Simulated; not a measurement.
# How long does r²SCAN take for ZrGe?

The system is a crystal of composition ZrGe. A relaxation of cell and atoms at the r²SCAN level (4 atoms, 6×6×4 k mesh) finished in 2.6 min, on 1 thread of an Intel Xeon Platinum 8259CL (Cascade Lake). Every run below took under five minutes.

Starting cell: 4 atoms, space group P6_3mc, edges of 4.601, 4.601 and 7.605 Å, angles of 90°, 90° and 120°, 34.85 Å³ per atom. Relaxation of cell and atoms, run with an electronic-structure code. Settings: plane waves to 500 eV with PAW; a 6×6×4 k mesh; no spin polarisation. r²SCAN took 2.6 min on 1 thread of an Intel Xeon Platinum 8259CL (Cascade Lake). Result: relaxed volume 25.27 Å³/atom, no gap.

Starting cell: 4 atoms, space group P6_3mc, edges of 4.596, 4.596 and 7.593 Å, angles of 90°, 90° and 120°, 34.73 Å³ per atom. Relaxation of cell and atoms, computed with an electronic-structure code. Settings: plane waves to 420 eV with PAW; a 6×6×4 k mesh; no spin polarisation. PBEsol took 3.1 min on 1 thread of an Intel Xeon at 2.5 GHz (Skylake/Cascade Lake). Result: relaxed volume 24.61 Å³/atom, no gap.

The r²SCAN run was launched with `dft run input.yaml --threads 1 --pin off --max-ram 2560MiB --backend cpu --events-out ev --progress --plain --runs-dir out`.

Each time is the wall time of a single run on a shared host, where other jobs can slow it. The times of the program are those of a development build of December 2026. The results hold for the settings shown, and need not be converged.
